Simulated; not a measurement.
The cost of calculations on NaSi6

NaSi6 has 7 atoms, and is taken here with a charge of +1 and with spin multiplicity 1. A run at the CCSD(T)/def2-TZVP level (254 basis functions) finished in 1.9 min, on 4 threads of an Intel Xeon 6975P-C (Granite Rapids), building on an earlier run.

Neighbour distances: Si–Si 2.22 to 2.56 Å, Na–Si 2.89 Å. Single points, run with an electronic-structure code. Settings: def2-TZVP (254 functions); no search from other starts; started from an earlier run. Each run used 4 threads of an Intel Xeon 6975P-C (Granite Rapids).

Method      Energy (hartree)  Correlation energy (hartree)  HOMO–LUMO gap (eV)  Wall time  Notes
PBE-D4      −1898.08665       –                             1.53                3.0 s      also forces
r²SCAN-D4   −1898.85701       –                             1.68                4.2 s
PBE0-D4     −1898.22741       –                             2.84                6.5 s
r²SCANh-D4  −1898.83745       –                             2.18                7.0 s
ωB97X-V     −1898.66497       –                             6.30                9.5 s
RPA@PBE     −1896.43938       −1.35113                      –                   5.5 s      31 frozen orbitals
CCSD(T)     −1896.08801       −0.91878                      –                   1.9 min    31 frozen orbitals

No ratio to PBE-D4 is drawn for the higher levels, since the runs differ in settings.

The CCSD(T) run was launched with:
    dft run in.yaml --threads 4 --pin off --events-out ev --progress --plain --max-ram 4787MiB

Each time is the wall time of a single run on a host shared with other jobs, which makes it rough. The times of the program are those of a development build of December 2026. The results hold for the settings shown, and need not be converged.
